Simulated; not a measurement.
# How long does PBE0 take for C2H3F3O?

C2H3F3O has 9 atoms, and is taken here with a charge of −1 and with spin multiplicity 2. A run at the PBE0/x2c-TZVPPall level (228 basis functions) took 7.0 s, on 4 threads of an Arm Neoverse V2. Every run below took under a minute.

Neighbour distances: C–F 1.33 to 1.37 Å, C–O 1.37 to 1.38 Å, C–H 1.09 Å. Single point with forces, run with an electronic-structure code. Settings: x2c-TZVPPall (228 functions); restricted open-shell. PBE0 took 7.0 s on 4 threads of an Arm Neoverse V2. Result: energy −452.74914 hartree.

Another geometry was used too. Neighbour distances: C–F 1.29 to 1.37 Å, C–O 1.37 to 1.39 Å, C–H 1.09 to 1.14 Å. The geometry need not be a minimum. Single point with forces, computed with an electronic-structure code. Settings: ANO-RCC-VTZP (222 functions); unrestricted. BHLYP-D4 took 17 s on 4 threads of an Arm Neoverse V2. Result: energy −453.09396 hartree.

The PBE0/x2c-TZVPPall run was launched with `dft run in.yaml --threads 4 --pin off --events-out ev --progress --plain --max-ram 10444MiB`.

Each time is the wall time of a single run on a shared host, where other jobs can slow it. The times of the program are those of a development build of December 2026. Unless noted, its times include a search for a lower state from other starts. The results hold for the settings shown, and need not be converged.
